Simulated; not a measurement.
# The cost of calculations on ScGa2As3

The system is a crystal of composition ScGa2As3. A run at the r²SCAN level (12 atoms, 6×6×4 k mesh) needed 2.6 min, on 1 thread of an Intel Xeon Platinum 8488C (Sapphire Rapids). Every run below took under ten minutes.

Cell: 12 atoms, space group Cmc2_1, edges of 7.279, 7.279 and 6.652 Å, angles of 90°, 90° and 60°, 25.43 Å³ per atom. Single points, run with an electronic-structure code. Settings: a 6×6×4 k mesh; no spin polarisation. Each one ran with 1 thread of an Intel Xeon Platinum 8488C (Sapphire Rapids).

| Method | Basis | Gap (eV) | Pressure (GPa) | Largest force (eV/Å) | Wall time | Notes |
| --- | --- | --- | --- | --- | --- | --- |
| PBE | PAW, 420 eV | 1.30 | – | – | 5.5 min | started from an earlier run; also bands on a path |
| r²SCAN | PAW, 500 eV | 1.57 | −1.9 | 0.126 | 2.6 min | also forces and stress |

No cost ratio is given, since the runs differ in settings.

The r²SCAN run was launched with `dft run input.yaml --threads 1 --pin off --max-ram 2560MiB --backend cpu --events-out ev --progress --plain --runs-dir out`.

Each time is the wall time of a single run on a shared host, where other jobs can slow it. The times of the program are those of a development build of December 2026. Gaps are read on the k mesh, which can miss the band edges. Results belong to these settings; their convergence is not shown here.
